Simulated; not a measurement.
Timings for FeN2H4: PBE, RPA@PBE and more

FeN2H4 has 7 atoms, and is taken here as neutral and with spin multiplicity 1. A run at the RPA@PBE/def2-TZVP level (131 basis functions) took 12 s, on 2 threads of an Intel Xeon Platinum 8375C (Ice Lake), building on an earlier run. Every run below took under a minute.

Neighbour distances: Fe–N 1.75 Å, N–H 1.01 to 1.02 Å. Single points, run with an electronic-structure code. Settings: def2-TZVP (131 functions); no search from other starts; started from an earlier run. Each run used 2 threads of an Intel Xeon Platinum 8375C (Ice Lake).

Method     Energy (hartree)  Correlation energy (hartree)  HOMO–LUMO gap (eV)  Wall time  Notes
PBE-D4     −1375.27198       –                             0.28                1.6 s
revPBE-D4  −1375.51450       –                             0.34                1.7 s
B97M-V     −1375.31195       –                             1.61                5.5 s
r²SCAN-D4  −1375.53620       –                             1.13                2.6 s
HF         −1373.53912       –                             11.66               2.9 s
B3LYP-D4   −1375.65829       –                             3.55                4.2 s
HSE06-D4   −1375.23259       –                             3.43                5.5 s
PBE0-D4    −1375.24500       –                             4.24                4.5 s
PBE-QIDH   −1375.03411       –                             –                   4.3 s      7 frozen orbitals
RPA@PBE    −1374.93254       −1.56778                      –                   12 s       7 frozen orbitals

No ratio to PBE-D4 is drawn for the higher levels, because of a start from an earlier run.

The RPA@PBE run was launched with:
    dft run in.yaml --threads 2 --pin off --events-out ev --progress --plain --max-ram 4352MiB

Times are wall-clock times, each measured once on a shared host, where other jobs can slow it. The times of the program are those of a development build of December 2026. Results belong to these settings; their convergence is not shown here.
